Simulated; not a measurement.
The cost of calculations on CH8InNSi2

CH8InNSi2 (SMILES C1[NH][InH][SiH2][SiH2]1) has 13 atoms, and is taken here as neutral and with spin multiplicity 1. A run at the CCSD(T)/def2-SVP level (130 basis functions) needed 19 s, on 4 threads of an Arm Neoverse V1.

Neighbour distances include: In–Si 2.55 Å, In–N 2.04 Å, Si–Si 2.34 Å, Si–C 1.90 Å. Single points, computed with an electronic-structure code. Settings: core potential. Each run used 4 threads of an Arm Neoverse V1.

Method      Basis                       Energy (hartree)  Correlation energy (hartree)  HOMO–LUMO gap (eV)  Dipole (D)  Wall time  Notes
BLYP-D4     def2-TZVPP (308 functions)  −866.76219        –                             3.02                –           5.5 s
revPBE-D4   def2-TZVPP (308 functions)  −866.77274        –                             3.08                –           4.5 s
B97M-V      def2-TZVPP (308 functions)  −866.68661        –                             3.29                –           20 s
r²SCAN-D4   def2-TZVPP (308 functions)  −866.80369        –                             3.40                0.97        11 s       also forces
HSE06-D4    def2-TZVPP (308 functions)  −866.47086        –                             4.11                –           8.5 s
PBE0-D4     def2-TZVPP (308 functions)  −866.49184        –                             4.87                –           8.0 s
r²SCAN0-D4  def2-TZVPP (308 functions)  −866.75116        –                             5.11                –           13 s
B2PLYP      def2-TZVPP (308 functions)  −866.29257        –                             –                   –           15 s       16 frozen orbitals
MP2         def2-TZVPP (308 functions)  −865.01233        −0.92549                      –                   –           9.5 s      16 frozen orbitals
RPA@PBE     def2-TZVPP (308 functions)  −865.53727        −1.53015                      –                   –           16 s       16 frozen orbitals
CCSD(T)     def2-SVP (130 functions)    −864.45581        −0.68887                      –                   –           19 s       16 frozen orbitals

With matching settings and hardware, B2PLYP/def2-TZVPP took about 2.6 times as long as BLYP-D4/def2-TZVPP, MP2/def2-TZVPP about 1.7 times and RPA@PBE/def2-TZVPP about 2.8 times. No ratio to BLYP-D4/def2-TZVPP is drawn for r²SCAN-D4/def2-TZVPP or CCSD(T)/def2-SVP, since the runs differ in settings.

The CCSD(T)/def2-SVP run was launched with:
    dft run in.yaml --threads 4 --pin off --events-out ev --progress --plain --max-ram 10444MiB

Times are wall-clock times, each measured once on a shared host, where other jobs can slow it. The program was a development build of December 2026, and later builds may differ in speed. Unless noted, its times include a search for a lower state from other starts. The results hold for the settings shown, and need not be converged.
